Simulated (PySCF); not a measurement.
# The cost of calculations on GdH8O4

GdH8O4 has 13 atoms, and is taken here with a charge of +2 and with spin multiplicity 1. A run at the CAM-B3LYP level (127 basis functions) took 12 s in PySCF, on 2 threads of an Arm Neoverse V1, building on an earlier run.

Neighbour distances: Gd–O 2.50 Å, O–H 0.97 Å. Single points with forces, computed with PySCF 2.14.0. Settings: Gd lcecp-0-SVP with ECP54, O def2-SVP, H def2-SVP (127 functions); density fitting; 8 f electrons in the core, outside the multiplicity; started from an earlier run. Each run used 2 threads of an Arm Neoverse V1.

| Method | Energy (hartree) | HOMO–LUMO gap (eV) | Wall time |
| --- | --- | --- | --- |
| revPBE | −334.92015 | 7.01 | 12 s |
| CAM-B3LYP | −334.85432 | 11.89 | 12 s |

No cost ratio is given, because of a start from an earlier run.

The CAM-B3LYP run was launched with `OMP_NUM_THREADS=2 python run.py`.

Each time is the wall time of a single run on a host shared with other jobs, which makes it rough. The results hold for the settings shown, and need not be converged.
